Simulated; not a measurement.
# The cost of calculations on ZnGeP2

The system is a crystal of composition ZnGeP2. A run at the HSE06 level (8 atoms, 4×2×4 k mesh) needed 49 s, on one NVIDIA H100 GPU and 2 threads of an AMD EPYC 7R13 (Zen 3). Every run below took under five minutes.

Cell: 8 atoms, space group Pmn2_1, edges of 3.856, 7.685 and 5.418 Å, angles of 90°, 20.07 Å³ per atom. Single points with forces and stress, computed with an electronic-structure code. Settings: no spin polarisation.

| Method | Basis | k mesh | Gap (eV) | Pressure (GPa) | Largest force (eV/Å) | Wall time | Hardware | Notes |
| --- | --- | --- | --- | --- | --- | --- | --- | --- |
| PBE | PAW, 420 eV | 6×4×6 | none | 2.4 | 0.157 | 29 s | 2 threads, AMD EPYC 7R13 (Zen 3) | also bands on a path and fields on a grid |
| r²SCAN | PAW, 500 eV | 6×4×4 | 0.17 | 0.0 | 0.002 | 27 s | 2 threads, Arm Neoverse V1 |  |
| HSE06 | PAW, 420 eV | 4×2×4 | 0.65 | 0.9 | 0.227 | 49 s | 1 × NVIDIA H100 + 2 threads, AMD EPYC 7R13 (Zen 3) | also bands on a path |

No ratio to PBE is drawn for r²SCAN or HSE06, since the runs differ in hardware and settings.

Starting cell: 8 atoms, space group Pmn2_1, edges of 3.901, 7.760 and 5.470 Å, angles of 90°, 20.70 Å³ per atom. Relaxation of cell and atoms, computed with an electronic-structure code. Further output: fields on a grid. Settings: plane waves to 500 eV with PAW; a 6×4×4 k mesh; no spin polarisation. r²SCAN took 85 s on 2 threads of an AMD EPYC 7R13 (Zen 3). Result: relaxed volume 20.07 Å³/atom, gap 0.17 eV.

The r²SCAN (relaxation) run was launched with `dft run input.yaml --threads 2 --pin off --max-ram 29491MiB --backend cpu --events-out ev --progress --plain --runs-dir out`.

Times are wall-clock times, each measured once on a host shared with other jobs, which makes it rough. Other jobs may have used the GPU too. The times of the program are those of a development build of December 2026. Gaps are read on the k mesh, which can miss the band edges. The results hold for the settings shown, and need not be converged.
